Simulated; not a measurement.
# What r²SCAN and CCSD(T) cost for C3H7NO2Si2

C3H7NO2Si2 (SMILES O=C(O)C1=C[SiH2]N[SiH2]1) has 15 atoms, and is taken here as neutral and with spin multiplicity 1. A run at the CCSD(T)/def2-SVP level (155 basis functions) needed 39 s, on 4 threads of an Arm Neoverse V1. Every run below took under a minute.

Neighbour distances include: Si–N 1.74 to 1.75 Å, Si–C 1.88 to 1.89 Å, C–O 1.21 to 1.35 Å, C–C 1.36 to 1.49 Å. Single points, run with an electronic-structure code. Hardware for each run: 4 threads of an Arm Neoverse V1.

| Method | Basis | Energy (hartree) | Correlation energy (hartree) | Wall time | Notes |
| --- | --- | --- | --- | --- | --- |
| MP2 | def2-TZVPP (368 functions) | −901.31888 | −1.37123 | 13 s | 16 frozen orbitals |
| CCSD(T) | def2-SVP (155 functions) | −900.55564 | −1.19621 | 39 s | 16 frozen orbitals |

No ratio is drawn from the two times, since the runs differ in settings.

Another geometry was used too. Neighbour distances include: Si–N 1.73 to 1.74 Å, Si–C 1.88 Å, C–O 1.21 to 1.35 Å, C–C 1.34 to 1.46 Å. Single point, run with an electronic-structure code. Settings: def2-SVP (155 functions); no search from other starts. r²SCAN-D4 took 2.3 s on 4 threads of an Arm Neoverse V1. Result: energy −902.12572 hartree.

The CCSD(T)/def2-SVP run was launched with `dft run input.yaml --threads 4 --pin off --max-ram 7830MiB --events-out events.jsonl --progress --plain --runs-dir runs`.

Times are wall-clock times, each measured once on a host shared with other jobs, which makes it rough. The times of the program are those of a development build of December 2026. Unless noted, its times include a search for a lower state from other starts. Results belong to these settings; their convergence is not shown here.
